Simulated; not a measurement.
GeSiNH5 at 2 levels of theory: results, times and hardware

GeSiNH5 (SMILES [SiH3][NH+]=[GeH-]) has 8 atoms, and is taken here as neutral and with spin multiplicity 3, which need not be its ground state. A run at the PBE0/def2-TZVPD level (179 basis functions) needed 15 s, on 2 threads of an AMD EPYC 7R43 (Zen 3).

Neighbour distances include: Ge–N 1.84 Å, Si–N 1.76 Å, Ge–H 1.60 Å, Si–H 1.49 to 1.50 Å. Single point, computed with an electronic-structure code. Settings: def2-TZVPD (179 functions); unrestricted. PBE0 took 15 s on 2 threads of an AMD EPYC 7R43 (Zen 3). Result: energy −2423.75529 hartree.

Another geometry was used too. Neighbour distances include: Ge–N 1.82 Å, Si–N 1.74 Å, Ge–H 1.64 Å, Si–H 1.46 to 1.47 Å. Single point, computed with an electronic-structure code. Settings: def2-SVP (89 functions); unrestricted; no search from other starts. r²SCAN-D4 took 5.1 s on 2 threads of an AMD EPYC 7R43 (Zen 3). Result: energy −2423.70877 hartree.

The PBE0/def2-TZVPD run was launched with:
    dft run input.yaml --threads 2 --pin off --max-ram 4350MiB --events-out events.jsonl --progress --plain --runs-dir runs

Times are wall-clock times, each measured once on a host shared with other jobs, which makes it rough. The times of the program are those of a development build of December 2026. Unless noted, its times include a search for a lower state from other starts. The results hold for the settings shown, and need not be converged.
